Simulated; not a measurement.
# The cost of calculations on CH4NSi

CH4NSi has 7 atoms, and is taken here with a charge of −1 and with spin multiplicity 1. A run at the CCSD(T)/def2-TZVPPD level (190 basis functions) finished in 41 s, on 2 threads of an Arm Neoverse V1. Every run below took under a minute.

Neighbour distances: Si–N 1.65 Å, C–N 1.42 Å, Si–H 1.61 Å, C–H 1.11 Å. Single points, computed with an electronic-structure code. Settings: def2-TZVPPD (190 functions). Hardware for each run: 2 threads of an Arm Neoverse V1.

| Method | Energy (hartree) | Correlation energy (hartree) | HOMO–LUMO gap (eV) | Wall time | Notes |
| --- | --- | --- | --- | --- | --- |
| PBE-D4 | −384.51996 | – | – | 2.1 s |  |
| r²SCAN-D4 | −384.69723 | – | – | 4.4 s |  |
| B3LYP-D4 | −384.81917 | – | – | 3.1 s |  |
| PBE0-D4 | −384.54672 | – | 4.46 | 2.7 s |  |
| ωB97M-V | −384.71620 | – | – | 9.5 s |  |
| CCSD(T) | −384.14111 | −0.57275 | – | 41 s | 7 frozen orbitals |

With matching settings and hardware, r²SCAN-D4 took about 2.1 times as long as PBE-D4, ωB97M-V about 4.6 times and CCSD(T) about 20 times.

The CCSD(T) run was launched with `dft run in.yaml --threads 2 --pin off --events-out ev --progress --plain --max-ram 4352MiB`.

Each time is the wall time of a single run on a host shared with other jobs, which makes it rough. The times of the program are those of a development build of December 2026. Unless noted, its times include a search for a lower state from other starts. Results belong to these settings; their convergence is not shown here.
